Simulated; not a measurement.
# Timings for C4H3BBrCl: r²SCAN, CCSD(T) and more

C4H3BBrCl (SMILES ClB1C=CC(Br)=C1) has 10 atoms, and is taken here as neutral and with spin multiplicity 1. A run at the CCSD(T)/def2-SVP level (135 basis functions) needed 31 s, on 2 threads of an Intel Xeon Platinum 8259CL (Cascade Lake).

Neighbour distances include: C–Br 1.88 Å, B–Cl 1.75 Å, C–C 1.34 to 1.51 Å, B–C 1.57 to 1.58 Å. Single points, computed with an electronic-structure code. Hardware for each run: 2 threads of an Intel Xeon Platinum 8259CL (Cascade Lake).
- PBE0 (def2-SVPD, 192 functions; also forces): 11 s; energy −3212.20190 hartree, HOMO–LUMO gap 3.83 eV, dipole 0.95 D
- MP2 (def2-TZVPP, 287 functions; 19 frozen orbitals): 20 s; energy −3211.06971 hartree, correlation energy −1.17395 hartree
- CCSD(T) (def2-SVP, 135 functions; 19 frozen orbitals): 31 s; energy −3210.26137 hartree, correlation energy −1.03151 hartree

No ratio to PBE0/def2-SVPD is drawn for MP2/def2-TZVPP or CCSD(T)/def2-SVP, since the runs differ in settings.

Another geometry was used too. Neighbour distances include: C–Br 1.88 Å, B–Cl 1.68 Å, C–C 1.34 to 1.48 Å, B–C 1.57 to 1.59 Å. Single point, computed with an electronic-structure code. Settings: def2-SVP (135 functions); no search from other starts. r²SCAN-D4 took 2.8 s on 2 threads of an Intel Xeon Platinum 8259CL (Cascade Lake). Result: energy −3212.70537 hartree, HOMO–LUMO gap 2.17 eV.

The CCSD(T)/def2-SVP run was launched with `dft run input.yaml --threads 2 --pin off --max-ram 5220MiB --events-out events.jsonl --progress --plain --runs-dir runs`.

Each time is the wall time of a single run on a host shared with other jobs, which makes it rough. The program was a development build of December 2026, and later builds may differ in speed. Unless noted, its times include a search for a lower state from other starts. The results hold for the settings shown, and need not be converged.
